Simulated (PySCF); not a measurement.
# What PW91 and PBE0 cost for C3H10OSi2

C3H10OSi2 (SMILES C=C[SiH](C)O[SiH3]) has 16 atoms, and is taken here as neutral and with spin multiplicity 1. An NMR calculation at the PBE0/pcSseg-1 level (166 basis functions) took 20 s in PySCF, on 1 thread of an Arm Neoverse V1.

Neighbour distances include: Si–O 1.62 to 1.63 Å, Si–C 1.89 to 1.90 Å, C–C 1.32 Å, Si–H 1.46 to 1.47 Å. NMR calculations with field gradients, computed with PySCF 2.14.0 (with in-house routines). Settings: density fitting. Hardware for each run: 1 thread of an Arm Neoverse V1.

| Method | Basis | Mean C shielding (ppm) | Mean H shielding (ppm) | HOMO–LUMO gap (eV) | Wall time |
| --- | --- | --- | --- | --- | --- |
| PW91 | def2-TZVP (258 functions) | 91.3 | 27.58 | 5.32 | 59 s |
| B3LYP | def2-SVP (142 functions) | 104.3 | 27.95 | 7.22 | 15 s |
| PBE0 | pcSseg-1 (166 functions) | 91.2 | 27.63 | 7.59 | 20 s |

No ratio to PW91/def2-TZVP is drawn for B3LYP/def2-SVP or PBE0/pcSseg-1, since the runs differ in settings.

Times are wall-clock times, each measured once on a host shared with other jobs, which makes it rough. The results hold for the settings shown, and need not be converged.
